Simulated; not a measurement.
HfSi2H4O3Cl2 at 9 levels of theory: results, times and hardware

HfSi2H4O3Cl2 has 12 atoms, and is taken here as neutral and with spin multiplicity 1. A run at the CCSD(T)/def2-SVP level (166 basis functions) needed 2.1 min, on 4 threads of an Arm Neoverse N1, building on an earlier run. Every run below took under five minutes.

Neighbour distances include: Hf–Cl 2.37 Å, Hf–Si 3.35 Å, Hf–O 1.94 Å, Si–O 1.66 to 1.68 Å. Single points, run with an electronic-structure code. Settings: no search from other starts; core potential; started from an earlier run. Each run used 4 threads of an Arm Neoverse N1.

Method     Basis                      Energy (hartree)  Correlation energy (hartree)  HOMO–LUMO gap (eV)  Wall time  Notes
BLYP-D4    def2-TZVP (305 functions)  −1776.10551       –                             5.55                8.5 s
PBE-D4     def2-TZVP (305 functions)  −1775.25231       –                             5.49                9.5 s
r²SCAN-D4  def2-TZVP (305 functions)  −1775.95526       –                             6.04                20 s
HF         def2-TZVP (305 functions)  −1771.95091       –                             14.16               12 s
PBE0-D4    def2-TZVP (305 functions)  −1775.34718       –                             7.73                17 s
PBE-QIDH   def2-TZVP (305 functions)  −1774.88173       –                             –                   76 s       23 frozen orbitals; also forces
MP2        def2-TZVP (305 functions)  −1773.52103       −1.57011                      –                   16 s       23 frozen orbitals
RPA@PBE    def2-TZVP (305 functions)  −1774.28640       −2.46436                      –                   25 s       23 frozen orbitals
CCSD(T)    def2-SVP (166 functions)   −1772.41273       −1.29311                      –                   2.1 min    23 frozen orbitals

No ratio to PBE-D4/def2-TZVP is drawn for the higher levels, because of different settings or a start from an earlier run.

The CCSD(T)/def2-SVP run was launched with:
    dft run in.yaml --threads 4 --pin off --events-out ev --progress --plain --max-ram 4787MiB

Times are wall-clock times, each measured once on a host shared with other jobs, which makes it rough. The times of the program are those of a development build of December 2026. Results belong to these settings; their convergence is not shown here.
